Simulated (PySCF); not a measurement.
Timings for CH9Ge2NSi: BP86 and PBE0

CH9Ge2NSi (SMILES C=[N][GeH2][GeH2][SiH3]) has 14 atoms, and is taken here as neutral and with spin multiplicity 1. A TDDFT calculation at the PBE0/def2-SVPD level (212 basis functions) finished in 37 s in PySCF, on 1 thread of an Intel Xeon 6975P-C (Granite Rapids). Every run below took under a minute.

Neighbour distances include: Ge–Ge 2.42 Å, Ge–Si 2.35 Å, Ge–N 1.84 Å, C–N 1.25 Å. TDDFT calculations with polarisability and fields on a grid, run with PySCF 2.14.0 (with in-house routines). Settings: density fitting. Each run used 1 thread of an Intel Xeon 6975P-C (Granite Rapids).

Method  Basis                      Lowest singlet excitation (eV)  HOMO–LUMO gap (eV)  Wall time  Notes
BP86    6-31G* (128 functions)     4.20                            3.96                36 s       1 singlet
PBE0    def2-SVPD (212 functions)  4.15                            6.14                37 s       6 singlets and 2 triplets

No cost ratio is given, since the runs differ in settings.

Times are wall-clock times, each measured once on a shared host, where other jobs can slow it. The results hold for the settings shown, and need not be converged.
